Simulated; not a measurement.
# What PBE and PBE0 cost for Pt2Sn

Pt2Sn has 3 atoms, and is taken here as neutral and with spin multiplicity 1. A run at the PBE0-D4/def2-TZVP level (130 basis functions) took 2.1 s, on 4 threads of an Arm Neoverse V2, building on an earlier run. Every run below took under ten seconds.

Neighbour distances: Pt–Pt 2.39 Å, Pt–Sn 2.57 Å. Single points, run with an electronic-structure code. Settings: def2-TZVP (130 functions); no search from other starts; core potential; started from an earlier run. Each one ran with 4 threads of an Arm Neoverse V2.

| Method | Energy (hartree) | HOMO–LUMO gap (eV) | Wall time |
| --- | --- | --- | --- |
| PBE-D4 | −453.17231 | 0.69 | 1.3 s |
| r²SCAN-D4 | −453.24827 | 1.03 | 3.3 s |
| PBE0-D4 | −453.04523 | 2.77 | 2.1 s |

No ratio to PBE-D4 is drawn for r²SCAN-D4 or PBE0-D4, because of a start from an earlier run.

The PBE0-D4 run was launched with `dft run in.yaml --threads 4 --pin off --events-out ev --progress --plain --max-ram 3916MiB`.

Times are wall-clock times, each measured once on a shared host, where other jobs can slow it. The program was a development build of December 2026, and later builds may differ in speed. Results belong to these settings; their convergence is not shown here.
